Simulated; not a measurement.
How long does CCSD(T) take for CH3AlGaP?

CH3AlGaP has 7 atoms, and is taken here as neutral and with spin multiplicity 1. A run at the CCSD(T)/def2-SVP level (97 basis functions) finished in 25 s, on 1 thread of an AMD EPYC (Zen 3). Every run below took under a minute.

Neighbour distances: Ga–Al 2.72 Å, C–P 1.58 Å, Al–C 1.98 Å, Al–H 1.59 to 1.69 Å. Single points, run with an electronic-structure code. Each one ran with 1 thread of an AMD EPYC (Zen 3).

Method   Basis                       Energy (hartree)  Correlation energy (hartree)  Wall time  Notes
MP2      def2-TZVPP (205 functions)  −2546.10057       −0.60057                      38 s       20 frozen orbitals
CCSD(T)  def2-SVP (97 functions)     −2545.57429       −0.57043                      25 s       20 frozen orbitals

No cost ratio is given, since the runs differ in settings.

The CCSD(T)/def2-SVP run was launched with:
    dft run input.yaml --threads 1 --pin off --max-ram 2610MiB --events-out events.jsonl --progress --plain --runs-dir runs

Each time is the wall time of a single run on a host shared with other jobs, which makes it rough. The times of the program are those of a development build of December 2026. Unless noted, its times include a search for a lower state from other starts. Results belong to these settings; their convergence is not shown here.
